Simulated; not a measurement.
# Timings for Li2H: PBE, PBE0 and more

Li2H has 3 atoms, and is taken here with a charge of −1 and with spin multiplicity 3, which need not be its ground state. A run at the PBE0-D4/def2-TZVPD level (43 basis functions) finished in 0.20 s, on 4 threads of an Intel Xeon 6975P-C (Granite Rapids). Every run below took under ten seconds.

Neighbour distances: Li–Li 2.60 Å, Li–H 1.70 Å. Single points, run with an electronic-structure code. Settings: def2-TZVPD (43 functions); unrestricted; no search from other starts. Hardware for each run: 4 threads of an Intel Xeon 6975P-C (Granite Rapids).
- PBE-D4 (started from an earlier run): 0.20 s; energy −15.56895 hartree
- r²SCAN-D4 (started from an earlier run): 0.40 s; energy −15.60242 hartree
- PBE0-D4: 0.20 s; energy −15.57864 hartree

No ratio to PBE-D4 is drawn for r²SCAN-D4 or PBE0-D4, because of different settings or a start from an earlier run. The highest filled level lies above zero in at least one run, where the extra charge is then held only by the finite basis.

The PBE0-D4 run was launched with `dft run in.yaml --threads 4 --pin off --events-out ev --progress --plain --max-ram 3916MiB`.

Each time is the wall time of a single run on a host shared with other jobs, which makes it rough. The program was a development build of December 2026, and later builds may differ in speed. The results hold for the settings shown, and need not be converged.
